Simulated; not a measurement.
# CH2FNaOSi at 2 levels of theory: results, times and hardware

CH2FNaOSi has 7 atoms, and is taken here as neutral and with spin multiplicity 1. A run at the r²SCAN-D4/def2-SVP level (85 basis functions) finished in 2.0 s, on 1 thread of an Intel Xeon Platinum 8488C (Sapphire Rapids). Every run below took under ten seconds.

Neighbour distances include: Na–Si 2.63 Å, Si–F 1.83 Å, Si–O 1.71 Å, Si–C 1.87 Å. Single points, run with an electronic-structure code. Each one ran with 1 thread of an Intel Xeon Platinum 8488C (Sapphire Rapids).
- r²SCAN-D4 (def2-SVP, 85 functions; no search from other starts): 2.0 s; energy −665.74395 hartree
- HF (STO-3G, 35 functions): 0.20 s; energy −655.97104 hartree

No ratio is drawn from the two times, since the runs differ in settings.

The r²SCAN-D4/def2-SVP run was launched with `dft run input.yaml --threads 1 --pin off --max-ram 2610MiB --events-out events.jsonl --progress --plain --runs-dir runs`.

Each time is the wall time of a single run on a host shared with other jobs, which makes it rough. The times of the program are those of a development build of December 2026. Unless noted, its times include a search for a lower state from other starts. Results belong to these settings; their convergence is not shown here.
